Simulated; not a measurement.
# What HF and r²SCAN cost for C2FO

C2FO (SMILES [C][C][O].[F]) has 4 atoms, and is taken here as neutral and with spin multiplicity 2. A run at the r²SCAN-D4/def2-SVP level (56 basis functions) needed 1.8 s, on 1 thread of an Intel Xeon Platinum 8488C (Sapphire Rapids). Every run below took under ten seconds.

Neighbour distances: C–O 1.18 Å, C–C 1.30 Å. No bond of normal length joins C2O and F, which come within 1.72 Å. Single points, computed with an electronic-structure code. Settings: unrestricted. Each one ran with 1 thread of an Intel Xeon Platinum 8488C (Sapphire Rapids).

| Method | Basis | Energy (hartree) | Wall time | Notes |
| --- | --- | --- | --- | --- |
| r²SCAN-D4 | def2-SVP (56 functions) | −250.65682 | 1.8 s | no search from other starts |
| HF | STO-3G (20 functions) | −246.42469 | 0.73 s |  |

No ratio is drawn from the two times, since the runs differ in settings. ⟨S²⟩ of the unrestricted determinant reaches 1.76, against 0.75 for a pure spin state.

The r²SCAN-D4/def2-SVP run was launched with `dft run input.yaml --threads 1 --pin off --max-ram 2610MiB --events-out events.jsonl --progress --plain --runs-dir runs`.

Times are wall-clock times, each measured once on a host shared with other jobs, which makes it rough. The program was a development build of December 2026, and later builds may differ in speed. Unless noted, its times include a search for a lower state from other starts. Results belong to these settings; their convergence is not shown here.
